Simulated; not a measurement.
# NiGe3O4 at 2 levels of theory: results, times and hardware

The system is a crystal of composition NiGe3O4. A run at the r²SCAN level (8 atoms, 8×8×8 k mesh) took 63 s, on 1 thread of an Intel Xeon 6975P-C (Granite Rapids). Every run below took under five minutes.

Cell: 8 atoms, space group I-4m2, edges of 6.482 Å, angles of 123.9°, 123.9° and 83.3°, 22.47 Å³ per atom. Single points with forces and stress, run with an electronic-structure code. Settings: an 8×8×8 k mesh; no spin polarisation. Each run used 1 thread of an Intel Xeon 6975P-C (Granite Rapids).

| Method | Basis | Gap (eV) | Pressure (GPa) | Largest force (eV/Å) | Wall time | Notes |
| --- | --- | --- | --- | --- | --- | --- |
| PBE | PAW, 420 eV | 0.59 | 0.0 | 0.001 | 3.7 min | also bands on a path, DOS, Bader charges and populations |
| r²SCAN | PAW, 500 eV | 0.76 | −3.3 | 0.701 | 63 s |  |

No cost ratio is given, since the runs differ in settings.

The r²SCAN run was launched with `dft run input.yaml --threads 1 --pin off --max-ram 2560MiB --backend cpu --events-out ev --progress --plain --runs-dir out`.

Times are wall-clock times, each measured once on a host shared with other jobs, which makes it rough. The program was a development build of December 2026, and later builds may differ in speed. Gaps are read on the k mesh, which can miss the band edges. The results hold for the settings shown, and need not be converged.
